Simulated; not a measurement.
# CNNa: results and run times by method

CNNa has 3 atoms, and is taken here as neutral and with spin multiplicity 1. A geometry optimisation at the MP2/def2-TZVPP level (94 basis functions) took 12 s, on 1 thread of an Intel Xeon Platinum 8375C (Ice Lake). Every run below took under a minute.

Neighbour distances at the start: Na–N 2.21 Å, Na–C 2.37 Å, C–N 1.17 Å. Geometry optimisations, computed with an electronic-structure code.

| Method | Basis | Energy (hartree) | Correlation energy (hartree) | Dipole (D) | Wall time | Hardware | Notes |
| --- | --- | --- | --- | --- | --- | --- | --- |
| PBE-D4 | def2-TZVPP (94 functions) | −254.95422 | – | 8.40 | 13 s | 2 threads, Intel Xeon at 2.5 GHz (Skylake/Cascade Lake) |  |
| r²SCAN-D4 | def2-TZVPP (94 functions) | −255.09984 | – | 8.68 | 17 s | 2 threads, Intel Xeon at 2.5 GHz (Skylake/Cascade Lake) |  |
| B3LYP-D4 | def2-TZVPP (94 functions) | −255.19989 | – | 8.61 | 16 s | 2 threads, Intel Xeon at 2.5 GHz (Skylake/Cascade Lake) |  |
| B2PLYP | def2-TZVPP (94 functions) | −255.04836 | – | – | 32 s | 2 threads, Intel Xeon at 2.5 GHz (Skylake/Cascade Lake) | 3 frozen orbitals |
| MP2 | def2-TZVPP (94 functions) | −254.72261 | −0.50646 | – | 12 s | 1 thread, Intel Xeon Platinum 8375C (Ice Lake) | 3 frozen orbitals |
| CCSD(T) | cc-pV(T+d)Z | −254.62710 | −0.40741 | – | 55 s | 4 threads, Arm Neoverse V1 | 3 frozen orbitals |

No ratio to PBE-D4/def2-TZVPP is drawn for the higher levels, because of different hardware or settings or possibly different numbers of steps.

The MP2/def2-TZVPP run was launched with `dft run input.yaml --threads 1 --pin off --max-ram 2560MiB --backend cpu --events-out ev --progress --plain --runs-dir out`.

Times are wall-clock times, each measured once on a host shared with other jobs, which makes it rough. The times of the program are those of a development build of December 2026. Unless noted, its times include a search for a lower state from other starts. The results hold for the settings shown, and need not be converged.
